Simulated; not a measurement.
# Zn36CO35 at 2 levels of theory: results, times and hardware

The system is a supercell of composition Zn36CO35. A run at the r²SCAN level (72 atoms, 2×2×2 shifted k mesh) needed 19 s, on one NVIDIA H100 GPU and 4 threads of an AMD EPYC 7R13 (Zen 3). Every run below took under a minute.

Cell: 72 atoms, edges of 9.840, 9.840 and 10.588 Å, angles of 90°, 90° and 120°, 12.33 Å³ per atom. Single points with forces, run with an electronic-structure code. Settings: spin-polarised; total moment held. Each run used one NVIDIA H100 GPU and 4 threads of an AMD EPYC 7R13 (Zen 3).

| Method | Basis | k mesh | Gap (eV) | Largest force (eV/Å) | Net moment (μB) | Wall time | Notes |
| --- | --- | --- | --- | --- | --- | --- | --- |
| PBE | PAW (an earlier set), 420 eV | 1×1×1 | 0.24 | 0.015 | 2.00 | 5.6 s | started from an earlier run |
| r²SCAN | PAW (an earlier set), 500 eV | 2×2×2 shifted | 0.61 | 0.446 | 2.00 | 19 s |  |

No ratio is drawn from the two times, since the runs differ in settings.

Each time is the wall time of a single run on a host shared with other jobs, which makes it rough. Other jobs may have used the GPU too. The program was a development build of December 2026, and later builds may differ in speed. With spin, its times can include a search for a lower state. Gaps lie between the cell's highest filled and lowest empty level on the k mesh. The 1×1×1 mesh is coarse, and a denser one would cost more. The results hold for the settings shown, and need not be converged.
